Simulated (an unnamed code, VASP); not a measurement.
What r²SCAN cost for PbGeSb2

The system is a crystal of composition PbGeSb2. A relaxation of cell and atoms at the r²SCAN+rVV10 level (4 atoms, 6×6×6 k mesh) needed 75 min in VASP, with 1 MPI rank on an AMD EPYC (Zen 5).

Starting cell: 4 atoms, space group R-3m, edges of 7.336 Å, angles of 33.6°, 26.94 Å³ per atom. Relaxation of cell and atoms, computed with VASP 6.6.1. Settings: plane waves to 550 eV with PAW (Ge_d, Pb_d, Sb); a 6×6×6 k mesh; no spin polarisation. r²SCAN+rVV10 took 75 min with 1 MPI rank on an AMD EPYC (Zen 5). Result: relaxed volume 27.28 Å³/atom, no gap.

The time of r²SCAN+rVV10 includes a first relaxation with PBE, which took 18 min.

Starting cell: 16 atoms, edges of 7.499, 14.892 and 15.048 Å, angles of 33.2°, 32.9° and 33.3°, 27.94 Å³ per atom. Relaxation of cell and atoms, run with the unnamed code. Settings: plane waves to 420 eV with PAW; a 6×4×4 k mesh; no spin polarisation; PBEsol. Result: relaxed volume 26.90 Å³/atom, no gap.

Each step of the r²SCAN+rVV10 run was launched with:
    mpirun -np 1 vasp_std > vasp.out

Each time is the wall time of a single run on a shared host, where other jobs can slow it. The results hold for the settings shown, and need not be converged.
